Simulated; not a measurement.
# How long does CCSD(T) take for C5H11N?

C5H11N (SMILES CCCC(C)=N) has 17 atoms, and is taken here as neutral and with spin multiplicity 1. A run at the CCSD(T)/def2-SVP level (139 basis functions) needed 20 s, on 4 threads of an Arm Neoverse V2. Every run below took under a minute.

Neighbour distances: C–N 1.29 Å, C–C 1.51 to 1.54 Å, N–H 1.04 Å, C–H 1.11 Å. Single points, run with an electronic-structure code. Each one ran with 4 threads of an Arm Neoverse V2.
- PBE0 (def2-SVPD, 208 functions; also forces): 4.5 s; energy −251.42461 hartree, HOMO–LUMO gap 7.42 eV, dipole 2.45 D
- MP2 (def2-TZVPP, 340 functions; 6 frozen orbitals): 6.9 s; energy −251.34625 hartree, correlation energy −1.06931 hartree
- CCSD(T) (def2-SVP, 139 functions; 6 frozen orbitals): 20 s; energy −250.98077 hartree, correlation energy −0.98054 hartree

No ratio to PBE0/def2-SVPD is drawn for MP2/def2-TZVPP or CCSD(T)/def2-SVP, since the runs differ in settings.

Another geometry was used too. Neighbour distances: C–N 1.26 Å, C–C 1.50 to 1.53 Å, N–H 1.02 Å, C–H 1.09 Å. Single point, run with an electronic-structure code. Settings: def2-SVP (139 functions); no search from other starts. r²SCAN-D4 took 1.4 s on 4 threads of an Arm Neoverse V2. Result: energy −251.55290 hartree.

The CCSD(T)/def2-SVP run was launched with `dft run input.yaml --threads 4 --pin off --max-ram 8700MiB --events-out events.jsonl --progress --plain --runs-dir runs`.

Each time is the wall time of a single run on a host shared with other jobs, which makes it rough. The program was a development build of December 2026, and later builds may differ in speed. Unless noted, its times include a search for a lower state from other starts. The results hold for the settings shown, and need not be converged.
